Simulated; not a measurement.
# What HF and r²SCAN cost for CH3CuOSn

CH3CuOSn has 7 atoms, and is taken here as neutral and with spin multiplicity 1. A run at the r²SCAN-D4/def2-SVP level (100 basis functions) took 1.9 s, on 2 threads of an Arm Neoverse V2. Every run below took under ten seconds.

Neighbour distances include: Cu–Sn 2.71 Å, Sn–O 2.18 Å, Sn–C 2.19 Å, Cu–O 1.82 Å. Single points, run with an electronic-structure code. Hardware for each run: 2 threads of an Arm Neoverse V2.

| Method | Basis | Energy (hartree) | Wall time | Notes |
| --- | --- | --- | --- | --- |
| r²SCAN-D4 | def2-SVP (100 functions) | −1969.61192 | 1.9 s | no search from other starts; core potential |
| HF | STO-3G (58 functions) | −7696.54189 | 4.2 s |  |

No cost ratio is given, since the runs differ in settings.

The r²SCAN-D4/def2-SVP run was launched with `dft run input.yaml --threads 2 --pin off --max-ram 4350MiB --events-out events.jsonl --progress --plain --runs-dir runs`.

Each time is the wall time of a single run on a shared host, where other jobs can slow it. The program was a development build of December 2026, and later builds may differ in speed. Unless noted, its times include a search for a lower state from other starts. The results hold for the settings shown, and need not be converged.
